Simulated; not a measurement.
Ag3Zn: results and run times by method

The system is a crystal of composition Ag3Zn. A relaxation of cell and atoms at the r²SCAN level (8 atoms, 9×9×8 k mesh) took 2.7 min, on 1 thread of an AMD EPYC 9R45 (Zen 5).

Starting cell: 8 atoms, space group P6_3/mmc, edges of 5.758, 5.758 and 4.755 Å, angles of 90°, 90° and 120°, 17.07 Å³ per atom. Relaxations of cell and atoms, run with an electronic-structure code. Settings: no spin polarisation.

Method  Basis        k mesh   Relaxed volume (Å³/atom)  Gap (eV)  Wall time  Hardware
PBE     PAW, 420 eV  12×12×8  17.03                     none      3.5 min    1 thread, Arm Neoverse V2
r²SCAN  PAW, 500 eV  9×9×8    16.46                     none      2.7 min    1 thread, AMD EPYC 9R45 (Zen 5)

No ratio is drawn from the two times, since the runs differ in hardware and settings.

The r²SCAN run was launched with:
    dft run input.yaml --threads 1 --pin off --max-ram 2560MiB --backend cpu --events-out ev --progress --plain --runs-dir out

Each time is the wall time of a single run on a shared host, where other jobs can slow it. The times of the program are those of a development build of December 2026. The results hold for the settings shown, and need not be converged.
